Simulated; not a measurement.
# How long does PBE0 take for InSi19H30?

InSi19H30 has 50 atoms, and is taken here with a charge of +1 and with spin multiplicity 3, which need not be its ground state. A run at the PBE0-D4/def2-SVP level (518 basis functions) finished in 18 s, on one NVIDIA H100 GPU and 2 threads of an AMD EPYC 7R13 (Zen 3). Every run below took under a minute.

Neighbour distances: In–Si 2.57 to 2.67 Å, Si–Si 2.34 to 2.37 Å, Si–H 1.50 to 1.51 Å. Single points, run with an electronic-structure code. Settings: def2-SVP (518 functions); unrestricted; no search from other starts; density fitting; core potential. Hardware for each run: one NVIDIA H100 GPU and 2 threads of an AMD EPYC 7R13 (Zen 3).

| Method | Energy (hartree) | Wall time | Notes |
| --- | --- | --- | --- |
| PBE-D4 | −5703.91446 | 15 s | started from an earlier run |
| PBE0-D4 | −5704.47425 | 18 s |  |
| ωB97M-V | −5706.12849 | 28 s | started from an earlier run |

No ratio to PBE-D4 is drawn for PBE0-D4 or ωB97M-V, because of different settings or a start from an earlier run.

The PBE0-D4 run was launched with `dft run in.yaml --threads 2 --pin off --events-out ev --progress --plain --max-ram 32768MiB --backend cuda --devices 0, --max-vram 18GiB`.

Each time is the wall time of a single run on a host shared with other jobs, which makes it rough. Other jobs may have used the GPU too. The times of the program are those of a development build of December 2026. Results belong to these settings; their convergence is not shown here.
